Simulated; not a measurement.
# Mg9: results and run times by method

Mg9 has 9 atoms, and is taken here with a charge of +1 and with spin multiplicity 2. A run at the RPA@PBE/def2-TZVP level (288 basis functions) needed 31 s, on 4 threads of an Arm Neoverse V2, building on an earlier run. Every run below took under five minutes.

Neighbour distances: Mg–Mg 3.06 to 3.14 Å. Single points, run with an electronic-structure code. Settings: unrestricted; no search from other starts. Each run used 4 threads of an Arm Neoverse V2.

| Method | Basis | Energy (hartree) | Correlation energy (hartree) | Wall time | Notes |
| --- | --- | --- | --- | --- | --- |
| LDA | def2-TZVP (288 functions) | −1792.09415 | – | 6.0 s | started from an earlier run |
| PBE | def2-TZVP (288 functions) | −1799.47018 | – | 12 s | started from an earlier run; also forces |
| r²SCAN | def2-TZVP (288 functions) | −1800.30551 | – | 35 s | started from an earlier run |
| HF | STO-3G (81 functions) | −1773.28731 | – | 1.1 s |  |
| BHLYP | def2-TZVP (288 functions) | −1800.51141 | – | 21 s | started from an earlier run |
| PBE0 | def2-TZVP (288 functions) | −1799.61990 | – | 23 s | started from an earlier run |
| r²SCAN0 | def2-TZVP (288 functions) | −1800.25443 | – | 45 s | started from an earlier run |
| MP2 | def2-TZVP (288 functions) | −1798.07892 | −1.79461 | 2.1 min | 9 frozen orbitals; started from an earlier run |
| RPA@PBE | def2-TZVP (288 functions) | −1798.99005 | −2.76589 | 31 s | 9 frozen orbitals; started from an earlier run |

No ratio to PBE/def2-TZVP is drawn for the higher levels, since the runs differ in settings. ⟨S²⟩ of the unrestricted determinant reaches 1.19, against 0.75 for a pure spin state.

The RPA@PBE/def2-TZVP run was launched with `dft run in.yaml --threads 4 --pin off --events-out ev --progress --plain --max-ram 4787MiB`.

Times are wall-clock times, each measured once on a shared host, where other jobs can slow it. The times of the program are those of a development build of December 2026. Results belong to these settings; their convergence is not shown here.
